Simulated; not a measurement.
# The cost of calculations on CH4GaNSi

CH4GaNSi has 8 atoms, and is taken here with a charge of −1 and with spin multiplicity 2. A run at the ωB97/STO-3G level (41 basis functions) finished in 19 s, on 2 threads of an Arm Neoverse V1. Every run below took under a minute.

Neighbour distances include: Ga–Si 2.42 Å, Si–C 1.85 Å, C–N 1.15 Å, Ga–H 1.56 to 1.57 Å. Single point with forces, computed with an electronic-structure code. Settings: 6-31G (66 functions); unrestricted. PBE took 3.1 s on 2 threads of an Arm Neoverse V1. Result: energy −2308.61892 hartree.

Another geometry was used too. Neighbour distances include: Ga–Si 2.53 Å, Si–C 1.96 Å, C–N 1.05 Å, Ga–H 1.40 to 1.62 Å. The geometry need not be a minimum. Single point with forces, run with an electronic-structure code. Settings: STO-3G (41 functions); unrestricted. ωB97 took 19 s on 2 threads of an Arm Neoverse V1. Result: energy −2282.38379 hartree.

The ωB97/STO-3G run was launched with `dft run in.yaml --threads 2 --pin off --events-out ev --progress --plain --max-ram 4352MiB`.

Each time is the wall time of a single run on a shared host, where other jobs can slow it. The program was a development build of December 2026, and later builds may differ in speed. Unless noted, its times include a search for a lower state from other starts. The results hold for the settings shown, and need not be converged.
